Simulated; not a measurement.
# How long does CCSD(T) take for C3H4ClN3?

C3H4ClN3 (SMILES Cn1cnc(Cl)n1) has 11 atoms, and is taken here as neutral and with spin multiplicity 1. A run at the CCSD(T)/def2-SVP level (122 basis functions) needed 18 s, on 2 threads of an Intel Xeon at 2.7 GHz. Every run below took under a minute.

Neighbour distances: C–Cl 1.72 Å, N–N 1.35 Å, C–N 1.32 to 1.45 Å, C–H 1.09 to 1.10 Å. Single points, run with an electronic-structure code. Each run used 2 threads of an Intel Xeon at 2.7 GHz.

| Method | Basis | Energy (hartree) | Correlation energy (hartree) | Wall time | Notes |
| --- | --- | --- | --- | --- | --- |
| MP2 | def2-TZVPP (284 functions) | −740.14051 | −1.27262 | 10 s | 11 frozen orbitals |
| CCSD(T) | def2-SVP (122 functions) | −739.48774 | −1.09709 | 18 s | 11 frozen orbitals |

No cost ratio is given, since the runs differ in settings.

Another geometry was used too. Neighbour distances: C–Cl 1.68 Å, N–N 1.34 Å, C–N 1.31 to 1.43 Å, C–H 1.07 to 1.09 Å. Single point, computed with an electronic-structure code. Settings: def2-SVP (122 functions); no search from other starts. r²SCAN-D4 took 2.4 s on 2 threads of an Intel Xeon at 2.7 GHz. Result: energy −740.62876 hartree.

The CCSD(T)/def2-SVP run was launched with `dft run input.yaml --threads 2 --pin off --max-ram 4350MiB --events-out events.jsonl --progress --plain --runs-dir runs`.

Times are wall-clock times, each measured once on a host shared with other jobs, which makes it rough. The times of the program are those of a development build of December 2026. Unless noted, its times include a search for a lower state from other starts. Results belong to these settings; their convergence is not shown here.
